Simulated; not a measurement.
# MgGeH3O at 6 levels of theory: results, times and hardware

MgGeH3O (SMILES [O-][Mg][GeH3]) has 6 atoms, and is taken here with a charge of −1 and with spin multiplicity 1. A run at the CCSD(T)/def2-TZVPPD level (180 basis functions) needed 1.9 min, on 2 threads of an Arm Neoverse V2. Every run below took under five minutes.

Neighbour distances: Mg–Ge 2.66 Å, Mg–O 1.76 Å, Ge–H 1.57 Å. Single points, computed with an electronic-structure code. Settings: def2-TZVPPD (180 functions). Each run used 2 threads of an Arm Neoverse V2.

| Method | Energy (hartree) | Correlation energy (hartree) | HOMO–LUMO gap (eV) | Wall time | Notes |
| --- | --- | --- | --- | --- | --- |
| PBE-D4 | −2353.65364 | – | – | 2.7 s |  |
| r²SCAN-D4 | −2354.09343 | – | – | 4.6 s |  |
| B3LYP-D4 | −2354.24770 | – | – | 3.7 s |  |
| PBE0-D4 | −2353.71077 | – | 3.43 | 3.4 s |  |
| ωB97M-V | −2354.00217 | – | – | 13 s |  |
| CCSD(T) | −2352.38318 | −0.79484 | – | 1.9 min | 11 frozen orbitals |

With matching settings and hardware, r²SCAN-D4 took about 1.7 times as long as PBE-D4, ωB97M-V about 4.6 times and CCSD(T) about 42 times.

The CCSD(T) run was launched with `dft run in.yaml --threads 2 --pin off --events-out ev --progress --plain --max-ram 4352MiB`.

Each time is the wall time of a single run on a host shared with other jobs, which makes it rough. The times of the program are those of a development build of December 2026. Unless noted, its times include a search for a lower state from other starts. The results hold for the settings shown, and need not be converged.
